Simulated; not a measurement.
# The cost of calculations on SnSbH2F3

SnSbH2F3 (SMILES [F][SnH]=[SbH]([F])[F]) has 7 atoms, and is taken here as neutral and with spin multiplicity 1. A run at the r²SCAN-D4/def2-SVP level (104 basis functions) finished in 1.7 s, on 2 threads of an Intel Xeon Platinum 8488C (Sapphire Rapids). Every run below took under ten seconds.

Neighbour distances include: Sn–Sb 3.24 Å, Sb–F 1.97 to 1.99 Å, Sn–F 2.05 Å, Sb–H 1.69 Å. Single points, computed with an electronic-structure code. Hardware for each run: 2 threads of an Intel Xeon Platinum 8488C (Sapphire Rapids).
- r²SCAN-D4 (def2-SVP, 104 functions; no search from other starts; core potential): 1.7 s; energy −755.11316 hartree, HOMO–LUMO gap 2.55 eV
- HF (STO-3G, 71 functions): 1.4 s; energy −12509.80350 hartree

No cost ratio is given, since the runs differ in settings.

The r²SCAN-D4/def2-SVP run was launched with `dft run input.yaml --threads 2 --pin off --max-ram 4350MiB --events-out events.jsonl --progress --plain --runs-dir runs`.

Each time is the wall time of a single run on a shared host, where other jobs can slow it. The program was a development build of December 2026, and later builds may differ in speed. Unless noted, its times include a search for a lower state from other starts. Results belong to these settings; their convergence is not shown here.
